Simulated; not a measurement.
# Timings for GaOF2: PBE, CCSD(T) and more

GaOF2 (SMILES [O-][Ga]([F])[F]) has 4 atoms, and is taken here with a charge of −1 and with spin multiplicity 1. A run at the CCSD(T)/def2-TZVPPD level (174 basis functions) needed 35 s, on 2 threads of an Arm Neoverse V2. Every run below took under a minute.

Neighbour distances: Ga–F 1.80 Å, Ga–O 1.69 Å. Single points, computed with an electronic-structure code. Settings: def2-TZVPPD (174 functions). Each run used 2 threads of an Arm Neoverse V2.
- PBE-D4: 2.2 s; energy −2199.50010 hartree
- r²SCAN-D4: 4.5 s; energy −2199.92130 hartree
- B3LYP-D4: 3.9 s; energy −2200.10195 hartree
- PBE0-D4: 3.2 s; energy −2199.52029 hartree, HOMO–LUMO gap 5.13 eV
- ωB97M-V: 11 s; energy −2199.87825 hartree
- CCSD(T) (12 frozen orbitals): 35 s; energy −2198.24970 hartree, correlation energy −1.01887 hartree

With matching settings and hardware, r²SCAN-D4 took about 2.1 times as long as PBE-D4, ωB97M-V about 4.9 times and CCSD(T) about 16 times.

The CCSD(T) run was launched with `dft run in.yaml --threads 2 --pin off --events-out ev --progress --plain --max-ram 4352MiB`.

Each time is the wall time of a single run on a shared host, where other jobs can slow it. The times of the program are those of a development build of December 2026. Unless noted, its times include a search for a lower state from other starts. The results hold for the settings shown, and need not be converged.
